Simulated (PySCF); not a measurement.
# The cost of calculations on ErH4O4

ErH4O4 has 9 atoms, and is taken here with a charge of −1 and with spin multiplicity 1. A run at the B3LYP level (109 basis functions) finished in 5.6 s in PySCF, on 2 threads of an Arm Neoverse V2, building on an earlier run. Every run below took under ten seconds.

Neighbour distances: Er–O 2.12 to 2.13 Å, O–H 0.97 Å. Single points with forces, computed with PySCF 2.14.0. Settings: Er lcecp-1-SVP with ECP57, O def2-SVP, H def2-SVP (109 functions); density fitting; 11 f electrons in the core, outside the multiplicity; started from an earlier run. Hardware for each run: 2 threads of an Arm Neoverse V2.

| Method | Energy (hartree) | HOMO–LUMO gap (eV) | Wall time |
| --- | --- | --- | --- |
| BP86 | −341.65473 | 4.41 | 5.3 s |
| revPBE | −341.52204 | 4.22 | 5.6 s |
| HF | −339.60351 | 12.86 | 2.6 s |
| B3LYP | −341.61118 | 5.96 | 5.6 s |

No ratio to BP86 is drawn for B3LYP, because of a start from an earlier run.

The B3LYP run was launched with `OMP_NUM_THREADS=2 python run.py`.

Times are wall-clock times, each measured once on a host shared with other jobs, which makes it rough. The results hold for the settings shown, and need not be converged.
